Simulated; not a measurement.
# C2H6O: results and run times by method

C2H6O (SMILES [CH2][OH+]C) has 9 atoms, and is taken here with a charge of +1 and with spin multiplicity 2. A run at the CCSD(T)/def2-SVP level (72 basis functions) took 17 s, on 1 thread of an Intel Xeon at 2.5 GHz (Skylake/Cascade Lake). Every run below took under a minute.

Neighbour distances: C–O 1.42 to 1.48 Å, O–H 0.98 Å, C–H 1.09 to 1.10 Å. Single points, computed with an electronic-structure code. Settings: unrestricted. Each one ran with 1 thread of an Intel Xeon at 2.5 GHz (Skylake/Cascade Lake).

| Method | Basis | Energy (hartree) | Correlation energy (hartree) | Wall time | Notes |
| --- | --- | --- | --- | --- | --- |
| MP2 | def2-TZVPP (177 functions) | −154.35824 | −0.54726 | 9.3 s | 3 frozen orbitals |
| CCSD(T) | def2-SVP (72 functions) | −154.12152 | −0.49068 | 17 s | 3 frozen orbitals |

No cost ratio is given, since the runs differ in settings.

Another geometry was used too. Neighbour distances: C–O 1.40 to 1.46 Å, O–H 0.98 Å, C–H 1.07 to 1.09 Å. Single point, computed with an electronic-structure code. Settings: def2-SVP (72 functions); unrestricted; no search from other starts. r²SCAN-D4 took 7.0 s on 1 thread of an Intel Xeon at 2.5 GHz (Skylake/Cascade Lake). Result: energy −154.44608 hartree.

A busy host probably lengthened the run of r²SCAN-D4.

The CCSD(T)/def2-SVP run was launched with `dft run input.yaml --threads 1 --pin off --max-ram 2610MiB --events-out events.jsonl --progress --plain --runs-dir runs`.

Each time is the wall time of a single run on a host shared with other jobs, which makes it rough. The times of the program are those of a development build of December 2026. Unless noted, its times include a search for a lower state from other starts. The results hold for the settings shown, and need not be converged.
